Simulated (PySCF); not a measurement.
# What OPBE and PBE0 cost for C7H7NO

C7H7NO (SMILES C#CC=C(C=C)NC=O) has 16 atoms, and is taken here as neutral and with spin multiplicity 1. An NMR calculation at the PBE0/pcSseg-1 level (188 basis functions) needed 25 s in PySCF, on 1 thread of an Arm Neoverse V2. Every run below took under a minute.

Neighbour distances include: C–O 1.20 Å, C–N 1.35 to 1.40 Å, C–C 1.20 to 1.45 Å, N–H 1.01 Å. NMR calculations with field gradients and a triplet excitation, computed with PySCF 2.14.0 (with in-house routines). Settings: density fitting. Each run used 1 thread of an Arm Neoverse V2.

| Method | Basis | Mean C shielding (ppm) | Mean H shielding (ppm) | HOMO–LUMO gap (eV) | Wall time |
| --- | --- | --- | --- | --- | --- |
| OPBE | pcSseg-1 (188 functions) | 72.2 | 25.29 | 2.96 | 40 s |
| PW91 | 6-31G-J (136 functions) | 71.4 | 26.63 | 2.99 | 31 s |
| PBE0 | pcSseg-1 (188 functions) | 65.2 | 25.40 | 4.69 | 25 s |

No ratio to OPBE/pcSseg-1 is drawn for PBE0/pcSseg-1, since the runs differ in settings.

Times are wall-clock times, each measured once on a host shared with other jobs, which makes it rough. Results belong to these settings; their convergence is not shown here.
